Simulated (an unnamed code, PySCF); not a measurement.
What PBE and MP2 cost for Si2N3H7

Si2N3H7 has 12 atoms, and is taken here as neutral and with spin multiplicity 1. A run at the MP2/def2-TZVPP level (275 basis functions) took 23 s in the unnamed code, on 2 threads of an Intel Xeon at 2.5 GHz (Skylake/Cascade Lake).

Neighbour distances: Si–Si 2.56 Å, Si–N 1.72 to 1.76 Å, Si–H 1.49 to 1.50 Å, N–H 1.01 Å. Single points, computed with the unnamed code. Hardware for each run: 2 threads of an Intel Xeon at 2.5 GHz (Skylake/Cascade Lake).

Method   Basis                       Energy (hartree)  Correlation energy (hartree)  HOMO–LUMO gap (eV)  Dipole (D)  Wall time  Notes
PBE0     def2-TZVPD (260 functions)  −747.24246        –                             6.96                1.32        26 s       also forces
MP2      def2-TZVPP (275 functions)  −746.39731        −0.86960                      –                   –           23 s       13 frozen orbitals
CCSD(T)  def2-SVP (113 functions)    −745.86514        −0.76034                      –                   –           23 s       13 frozen orbitals

No ratio to PBE0/def2-TZVPD is drawn for MP2/def2-TZVPP or CCSD(T)/def2-SVP, since the runs differ in settings.

Another geometry was used too. Neighbour distances: Si–Si 2.55 Å, Si–N 1.71 to 1.75 Å, Si–H 1.49 to 1.50 Å, N–H 1.01 Å. NMR calculations, computed with PySCF 2.14.0 (with in-house routines). Settings: pcSseg-2 (292 functions); density fitting. Each run used 1 thread of an Arm Neoverse V1.

Method  Mean H shielding (ppm)  HOMO–LUMO gap (eV)
PBE     28.10                   4.87
B3LYP   28.49                   6.56

Another geometry was used too. Neighbour distances: Si–Si 2.60 Å, Si–N 1.72 to 1.75 Å, Si–H 1.46 Å, N–H 1.00 to 1.01 Å. Single point, run with the unnamed code. Settings: def2-SVP (113 functions); no search from other starts. r²SCAN-D4 took 5.7 s on 2 threads of an Intel Xeon at 2.5 GHz (Skylake/Cascade Lake). Result: energy −747.11148 hartree.

The MP2/def2-TZVPP run was launched with:
    dft run input.yaml --threads 2 --pin off --max-ram 4350MiB --events-out events.jsonl --progress --plain --runs-dir runs

Times are wall-clock times, each measured once on a shared host, where other jobs can slow it. The unnamed code was a development build of December 2026, and later builds may differ in speed. Unless noted, its times include a search for a lower state from other starts. Results belong to these settings; their convergence is not shown here.
